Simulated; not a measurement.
The cost of calculations on C3H8BNO2

C3H8BNO2 (SMILES CNB1OCCO1) has 15 atoms, and is taken here as neutral and with spin multiplicity 1. A run at the CCSD(T)/def2-SVP level (138 basis functions) needed 7.2 s, on 4 threads of an AMD EPYC 9R45 (Zen 5). Every run below took under ten seconds.

Neighbour distances include: C–O 1.42 Å, C–N 1.45 Å, B–O 1.38 Å, C–C 1.55 Å. Single points, computed with an electronic-structure code. Each one ran with 4 threads of an AMD EPYC 9R45 (Zen 5).

Method   Basis                       Energy (hartree)  Correlation energy (hartree)  Wall time  Notes
MP2      def2-TZVPP (329 functions)  −348.66566        −1.27341                      2.5 s      7 frozen orbitals
CCSD(T)  def2-SVP (138 functions)    −348.10156        −1.11024                      7.2 s      7 frozen orbitals

No ratio is drawn from the two times, since the runs differ in settings.

Another geometry was used too. Neighbour distances include: C–O 1.41 Å, C–N 1.45 Å, B–O 1.38 Å, C–C 1.55 Å. Single point, computed with an electronic-structure code. Settings: def2-SVP (138 functions); no search from other starts. r²SCAN-D4 took 0.56 s on 4 threads of an AMD EPYC 9R45 (Zen 5). Result: energy −348.85166 hartree.

The CCSD(T)/def2-SVP run was launched with:
    dft run input.yaml --threads 4 --pin off --max-ram 7830MiB --events-out events.jsonl --progress --plain --runs-dir runs

Times are wall-clock times, each measured once on a shared host, where other jobs can slow it. The times of the program are those of a development build of December 2026. Unless noted, its times include a search for a lower state from other starts. Results belong to these settings; their convergence is not shown here.
